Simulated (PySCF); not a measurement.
How long does PBE0 take for C6H7O?

C6H7O (SMILES CC#CCCC#[O+]) has 14 atoms, and is taken here with a charge of +1 and with spin multiplicity 1. A TDDFT calculation at the PBE0/def2-SVPD level (199 basis functions) took 18 s in PySCF, on 1 thread of an Intel Xeon 6975P-C (Granite Rapids).

Neighbour distances: C–O 1.12 Å, C–C 1.20 to 1.60 Å, C–H 1.09 to 1.10 Å. TDDFT calculations with polarisability, run with PySCF 2.14.0 (with in-house routines). Settings: density fitting. Each run used 1 thread of an Intel Xeon 6975P-C (Granite Rapids).

Method  Basis                          Lowest singlet excitation (eV)  HOMO–LUMO gap (eV)  Wall time  Notes
OPBE    6-311+G(2d,p) (231 functions)  2.07                            2.05                33 s       1 singlet and 2 triplets
PBE0    def2-SVPD (199 functions)      2.93                            4.01                18 s       6 singlets and 2 triplets

No ratio is drawn from the two times, since the runs differ in settings.

Times are wall-clock times, each measured once on a host shared with other jobs, which makes it rough. The results hold for the settings shown, and need not be converged.
